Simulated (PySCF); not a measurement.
# What BP86 and r²SCAN cost for C3H12LuN

C3H12LuN has 17 atoms, and is taken here as neutral and with spin multiplicity 1. A run at the r²SCAN level (197 basis functions) finished in 23 s in PySCF, on 4 threads of an Arm Neoverse V2, building on an earlier run. Every run below took under a minute.

Neighbour distances: Lu–N 2.41 Å, Lu–C 2.32 to 2.33 Å, N–H 1.02 Å, C–H 1.11 Å. Single points with forces, computed with PySCF 2.14.0. Settings: Lu def2-SVP with ECP28, C def2-SVP, H def2-SVP, N def2-SVP (197 functions); density fitting; started from an earlier run. Hardware for each run: 4 threads of an Arm Neoverse V2.

| Method | Energy (hartree) | HOMO–LUMO gap (eV) | Dipole (D) | Wall time |
| --- | --- | --- | --- | --- |
| BP86 | −1413.00723 | 3.41 | 6.24 | 17 s |
| r²SCAN | −1411.65806 | 4.15 | 6.30 | 23 s |

No ratio is drawn from the two times, because of a start from an earlier run.

The r²SCAN run was launched with `OMP_NUM_THREADS=4 python run.py`.

Each time is the wall time of a single run on a host shared with other jobs, which makes it rough. The results hold for the settings shown, and need not be converged.
